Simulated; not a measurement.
# C2H7FSi at 8 levels of theory: results, times and hardware

C2H7FSi has 11 atoms, and is taken here with a charge of +1 and with spin multiplicity 2. A run at the CCSD(T)/def2-TZVPP level (233 basis functions) needed 8.0 s, on one NVIDIA H100 GPU and 2 threads of an AMD EPYC 7R13 (Zen 3). Every run below took under a minute.

Neighbour distances include: Si–F 1.61 Å, Si–C 1.86 Å, C–C 1.53 Å, Si–H 1.49 Å. Single points, run with an electronic-structure code. Settings: unrestricted.

| Method | Basis | Energy (hartree) | Correlation energy (hartree) | Wall time | Hardware | Notes |
| --- | --- | --- | --- | --- | --- | --- |
| PBE-D4 | def2-TZVPP (233 functions) | −469.16690 | – | 8.5 s | 2 threads, AMD EPYC 7R13 (Zen 3) |  |
| r²SCAN-D4 | def2-TZVPP (233 functions) | −469.40601 | – | 14 s | 2 threads, AMD EPYC 7R13 (Zen 3) |  |
| B3LYP-D4 | def2-TZVPP (233 functions) | −469.55712 | – | 13 s | 2 threads, AMD EPYC 7R13 (Zen 3) |  |
| PBE0-D4 | def2-TZVPP (233 functions) | −469.20212 | – | 11 s | 2 threads, AMD EPYC 7R13 (Zen 3) |  |
| ωB97M-V | def2-TZVPP (233 functions) | −469.40959 | – | 31 s | 2 threads, AMD EPYC 7R13 (Zen 3) |  |
| B2PLYP | def2-TZVPP (233 functions) | −469.26090 | – | 21 s | 2 threads, AMD EPYC 7R13 (Zen 3) | 8 frozen orbitals |
| MP2 | def2-QZVPP (451 functions) | −468.73351 | −0.75336 | 11 s | 1 × NVIDIA H100 + 2 threads, AMD EPYC 7R13 (Zen 3) | 8 frozen orbitals |
| CCSD(T) | def2-TZVPP (233 functions) | −468.73329 | −0.77175 | 8.0 s | 1 × NVIDIA H100 + 2 threads, AMD EPYC 7R13 (Zen 3) | 8 frozen orbitals |

No ratio to PBE-D4/def2-TZVPP is drawn for the higher levels, because of different hardware or settings or searches for a lower state.

The CCSD(T)/def2-TZVPP run was launched with `dft run in.yaml --threads 2 --pin off --events-out ev --progress --plain --max-ram 32768MiB --backend cuda --devices 0, --max-vram 18GiB`.

Each time is the wall time of a single run on a shared host, where other jobs can slow it. Other jobs may have used the GPU too. The times of the program are those of a development build of December 2026. Unless noted, its times include a search for a lower state from other starts. The results hold for the settings shown, and need not be converged.
